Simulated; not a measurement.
# What r²SCAN and CCSD(T) cost for C4H3BN2O

C4H3BN2O (SMILES Bc1cnc(C#N)o1) has 11 atoms, and is taken here as neutral and with spin multiplicity 1. A run at the CCSD(T)/def2-SVP level (127 basis functions) took 65 s, on 2 threads of an AMD EPYC (Zen 3). Every run below took under five minutes.

Neighbour distances include: C–O 1.34 to 1.38 Å, C–N 1.16 to 1.36 Å, C–C 1.39 to 1.43 Å, B–C 1.52 Å. Single points, computed with an electronic-structure code. Hardware for each run: 2 threads of an AMD EPYC (Zen 3).

| Method | Basis | Energy (hartree) | Correlation energy (hartree) | Wall time | Notes |
| --- | --- | --- | --- | --- | --- |
| MP2 | def2-TZVPP (290 functions) | −363.06822 | −1.31919 | 27 s | 8 frozen orbitals |
| CCSD(T) | def2-SVP (127 functions) | −362.48738 | −1.15497 | 65 s | 8 frozen orbitals |

No cost ratio is given, since the runs differ in settings.

Another geometry was used too. Neighbour distances include: C–O 1.34 to 1.36 Å, C–N 1.14 to 1.34 Å, C–C 1.39 to 1.41 Å, B–C 1.53 Å. Single point, computed with an electronic-structure code. Settings: def2-SVP (127 functions); no search from other starts. r²SCAN-D4 took 5.1 s on 2 threads of an AMD EPYC (Zen 3). Result: energy −363.27302 hartree, HOMO–LUMO gap 3.73 eV.

The CCSD(T)/def2-SVP run was launched with `dft run input.yaml --threads 2 --pin off --max-ram 5220MiB --events-out events.jsonl --progress --plain --runs-dir runs`.

Times are wall-clock times, each measured once on a host shared with other jobs, which makes it rough. The times of the program are those of a development build of December 2026. Unless noted, its times include a search for a lower state from other starts. Results belong to these settings; their convergence is not shown here.
